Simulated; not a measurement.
# The cost of calculations on AlBH

AlBH has 3 atoms, and is taken here with a charge of +1 and with spin multiplicity 5, which need not be its ground state. A run at the CCSDT(Q)/cc-pVTZ level (78 basis functions) took 1.8 min, on 1 thread of an Arm Neoverse N1.

Neighbour distances: Al–B 1.94 Å, Al–H 1.58 Å. Single points, run with an electronic-structure code.

| Method | Basis | Energy (hartree) | Correlation energy (hartree) | Wall time | Hardware | Notes |
| --- | --- | --- | --- | --- | --- | --- |
| PBE | cc-pVTZ (78 functions) | −267.08737 | – | 2.0 s | 1 thread, Arm Neoverse N1 | unrestricted |
| r²SCAN | cc-pVTZ (78 functions) | −267.23202 | – | 5.5 s | 1 thread, Arm Neoverse N1 | unrestricted |
| HF | cc-pVTZ (78 functions) | −266.66205 | – | 0.96 s | 1 thread, Arm Neoverse N1 | unrestricted |
| B3LYP | cc-pVTZ (78 functions) | −267.27760 | – | 2.4 s | 1 thread, Arm Neoverse N1 | unrestricted |
| PBE0 | cc-pVTZ (78 functions) | −267.11155 | – | 2.4 s | 1 thread, Arm Neoverse N1 | unrestricted |
| ωB97M-V | cc-pVTZ (78 functions) | −267.21463 | – | 9.5 s | 1 thread, Arm Neoverse N1 | unrestricted |
| B2PLYP | cc-pVTZ (78 functions) | −267.10620 | – | 4.2 s | 1 thread, Arm Neoverse N1 | 6 frozen orbitals; unrestricted |
| MP2 | def2-SVPD (52 functions) | −266.60247 | −0.05363 | 1.3 s | 1 thread, Arm Neoverse N1 | 6 frozen orbitals; unrestricted; also forces |
| RPA@PBE | cc-pVTZ (78 functions) | −266.85004 | −0.23082 | 3.9 s | 1 thread, Arm Neoverse N1 | 6 frozen orbitals; unrestricted |
| MRCISD+Q(4,6) | 6-31G (24 functions) | −266.64930 | – | 1.5 s | 1 thread, Arm Neoverse N1 | frozen core; restricted open-shell |
| CCSD(T) | cc-pVTZ (78 functions) | −266.75188 | −0.08982 | 6.0 s | 1 thread, Arm Neoverse N1 | 6 frozen orbitals; unrestricted |
| CCSD(T) | def2-QZVPP (157 functions) | −266.76063 | −0.09294 | 9.0 s | 4 threads, Arm Neoverse V2 | 6 frozen orbitals; unrestricted |
| CCSDT(Q) | cc-pVTZ (78 functions) | −266.75435 | −0.09230 | 1.8 min | 1 thread, Arm Neoverse N1 | 6 frozen orbitals; unrestricted |
| full CI | 6-31G (24 functions) | −266.64739 | – | 2.9 s | 1 thread, Arm Neoverse N1 | 6 frozen orbitals; restricted open-shell |

No ratio to PBE/cc-pVTZ is drawn for the higher levels, because of different hardware or settings or searches for a lower state. CCSDT(Q)/cc-pVTZ lies 2.47 millihartree below CCSD(T)/cc-pVTZ. The T1 diagnostic reaches 0.081, so coupled cluster is less dependable here than usual.

The CCSDT(Q)/cc-pVTZ run was launched with `dft run in.yaml --threads 1 --pin off --events-out ev --progress --plain --max-ram 2393MiB`.

Times are wall-clock times, each measured once on a host shared with other jobs, which makes it rough. The program was a development build of December 2026, and later builds may differ in speed. Unless noted, its times include a search for a lower state from other starts. Results belong to these settings; their convergence is not shown here.
